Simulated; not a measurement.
# How long does CCSD(T) take for GaSiH4SOF?

GaSiH4SOF (SMILES [OH][Ga]([SH])[SiH2]F) has 9 atoms, and is taken here as neutral and with spin multiplicity 1. A run at the CCSD(T)/def2-TZVPP level (250 basis functions) took 2.7 min, on 4 threads of an Intel Xeon Platinum 8488C (Sapphire Rapids). Every run below took under five minutes.

Neighbour distances include: Ga–S 2.21 Å, Ga–Si 2.41 Å, Ga–O 1.79 Å, Si–F 1.60 Å. Single points, computed with an electronic-structure code. Hardware for each run: 4 threads of an Intel Xeon Platinum 8488C (Sapphire Rapids).

| Method | Basis | Energy (hartree) | Correlation energy (hartree) | HOMO–LUMO gap (eV) | Dipole (D) | Wall time | Notes |
| --- | --- | --- | --- | --- | --- | --- | --- |
| PBE-D4 | def2-TZVPP (250 functions) | −2789.46796 | – | 4.31 | 1.41 | 2.2 s | also forces |
| r²SCAN-D4 | def2-TZVPP (250 functions) | −2790.11244 | – | 4.77 | 1.43 | 5.0 s | also forces |
| B3LYP-D4 | def2-TZVPP (250 functions) | −2790.35455 | – | 5.83 | 1.53 | 5.5 s | also forces |
| PBE0-D4 | def2-TZVPP (250 functions) | −2789.56587 | – | 6.30 | – | 4.2 s |  |
| ωB97X-V | def2-TZVPP (250 functions) | −2789.90621 | – | 10.60 | – | 7.5 s |  |
| B2PLYP | def2-TZVPP (250 functions) | −2789.53969 | – | – | – | 6.5 s | 21 frozen orbitals |
| MP2 | def2-QZVPP (463 functions) | −2787.98656 | −1.32939 | – | – | 22 s | 21 frozen orbitals |
| CCSD(T) | def2-TZVPP (250 functions) | −2787.66967 | −1.08165 | – | – | 2.7 min | 21 frozen orbitals |

At the same numerical settings on the same kind of machine, r²SCAN-D4/def2-TZVPP took about 2.3 times as long as PBE-D4/def2-TZVPP, and B3LYP-D4/def2-TZVPP about 2.5 times. No ratio to PBE-D4/def2-TZVPP is drawn for the other higher levels, since the runs differ in settings.

The CCSD(T)/def2-TZVPP run was launched with `dft run in.yaml --threads 4 --pin off --events-out ev --progress --plain --max-ram 10444MiB`.

Each time is the wall time of a single run on a shared host, where other jobs can slow it. The times of the program are those of a development build of December 2026. Unless noted, its times include a search for a lower state from other starts. The results hold for the settings shown, and need not be converged.
